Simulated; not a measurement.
# Timings for SiN3H3: HF and r²SCAN

SiN3H3 (SMILES N=[NH+][Si]=N) has 7 atoms, and is taken here with a charge of +1 and with spin multiplicity 2. A run at the r²SCAN-D4/def2-SVP level (75 basis functions) finished in 8.5 s, on 1 thread of an AMD EPYC (Zen 3). Every run below took under ten seconds.

Neighbour distances: Si–N 1.59 to 1.71 Å, N–N 1.32 Å, N–H 1.02 to 1.04 Å. Single points, computed with an electronic-structure code. Settings: unrestricted. Each run used 1 thread of an AMD EPYC (Zen 3).
- r²SCAN-D4 (def2-SVP, 75 functions; no search from other starts): 8.5 s; energy −454.78925 hartree
- HF (STO-3G, 27 functions): 5.7 s; energy −448.21176 hartree

No cost ratio is given, since the runs differ in settings. ⟨S²⟩ of the unrestricted determinant reaches 1.40, against 0.75 for a pure spin state.

The r²SCAN-D4/def2-SVP run was launched with `dft run input.yaml --threads 1 --pin off --max-ram 2610MiB --events-out events.jsonl --progress --plain --runs-dir runs`.

Times are wall-clock times, each measured once on a host shared with other jobs, which makes it rough. The times of the program are those of a development build of December 2026. Unless noted, its times include a search for a lower state from other starts. Results belong to these settings; their convergence is not shown here.
